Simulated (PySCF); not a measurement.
Timings for C4H5BMg: ωB97X and PBE0

C4H5BMg has 11 atoms, and is taken here with a charge of +2 and with spin multiplicity 1. An NMR calculation at the PBE0/pcSseg-1 level (126 basis functions) needed 11 s in PySCF, on 1 thread of an Intel Xeon Platinum 8259CL (Cascade Lake). Every run below took under a minute.

Neighbour distances include: Mg–C 2.12 Å, C–C 1.38 to 1.43 Å, B–C 1.55 to 1.62 Å, C–H 1.09 to 1.11 Å. NMR calculation, run with PySCF 2.14.0 (with in-house routines). Settings: pcSseg-1 (126 functions); density fitting. PBE0 took 11 s on 1 thread of an Intel Xeon Platinum 8259CL (Cascade Lake). Result: mean C shielding 12.6 ppm, mean H shielding 22.82 ppm, HOMO–LUMO gap 3.94 eV.

The geometry is the same as above. Single point, run with PySCF 2.14.0 (with in-house routines). Settings: def2-TZVP (217 functions); density fitting. ωB97X-D3(BJ) took 14 s on 1 thread of an Intel Xeon Platinum 8259CL (Cascade Lake). Result: energy −379.79535 hartree, HOMO–LUMO gap 7.91 eV.

Each time is the wall time of a single run on a shared host, where other jobs can slow it. Results belong to these settings; their convergence is not shown here.
